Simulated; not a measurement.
# How long does PBE-QIDH take for C2H6CuO2?

C2H6CuO2 has 11 atoms, and is taken here with a charge of +1 and with spin multiplicity 1. A run at the PBE-QIDH/def2-TZVP level (205 basis functions) finished in 10 s, on 4 threads of an Arm Neoverse V1, building on an earlier run. Every run below took under a minute.

Neighbour distances: Cu–O 1.75 Å, C–O 1.39 Å, C–H 1.11 Å. Single points, computed with an electronic-structure code. Settings: def2-TZVP (205 functions); no search from other starts. Each run used 4 threads of an Arm Neoverse V1.

| Method | Energy (hartree) | HOMO–LUMO gap (eV) | Wall time | Notes |
| --- | --- | --- | --- | --- |
| PBE-D4 | −1870.04596 | – | 2.5 s | started from an earlier run |
| PBE0-D4 | −1870.00227 | 2.10 | 10 s |  |
| PBE-QIDH | −1869.67184 | – | 10 s | 13 frozen orbitals; started from an earlier run |

No ratio to PBE-D4 is drawn for PBE0-D4 or PBE-QIDH, because of different settings or a start from an earlier run.

The PBE-QIDH run was launched with `dft run in.yaml --threads 4 --pin off --events-out ev --progress --plain --max-ram 4787MiB`.

Times are wall-clock times, each measured once on a host shared with other jobs, which makes it rough. The times of the program are those of a development build of December 2026. Results belong to these settings; their convergence is not shown here.
